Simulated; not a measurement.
# Timings for C2H8O2Zr: B97M-V, B2GP-PLYP and more

C2H8O2Zr has 13 atoms, and is taken here with a charge of −1 and with spin multiplicity 2. A run at the B2GP-PLYP/def2-TZVPD level (266 basis functions) finished in 72 s, on 4 threads of an Arm Neoverse V2. Every run below took under five minutes.

Neighbour distances: Zr–O 1.92 Å, Zr–C 2.23 Å, O–H 0.95 Å, C–H 1.10 Å. Single points with forces, computed with an electronic-structure code. Each run used 4 threads of an Arm Neoverse V2.

| Method | Basis | Energy (hartree) | Wall time | Notes |
| --- | --- | --- | --- | --- |
| B97M-V | x2c-TZVPPall (315 functions) | −3829.47544 | 29 s | restricted open-shell; no search from other starts |
| B2GP-PLYP | def2-TZVPD (266 functions) | −278.40072 | 72 s | 4 frozen orbitals; unrestricted; core potential |

No ratio is drawn from the two times, since the runs differ in settings.

Another geometry was used too. Neighbour distances: Zr–O 1.92 Å, Zr–C 2.23 Å, O–H 0.96 Å, C–H 1.10 to 1.11 Å. Single point, run with an electronic-structure code. Settings: def2-SVPD (184 functions); unrestricted; no search from other starts; core potential. PBE0 took 9.9 s on 2 threads of an Arm Neoverse V1. Result: energy −278.19434 hartree.

The B2GP-PLYP/def2-TZVPD run was launched with `dft run in.yaml --threads 4 --pin off --events-out ev --progress --plain --max-ram 11315MiB`.

Each time is the wall time of a single run on a shared host, where other jobs can slow it. The program was a development build of December 2026, and later builds may differ in speed. Unless noted, its times include a search for a lower state from other starts. Results belong to these settings; their convergence is not shown here.
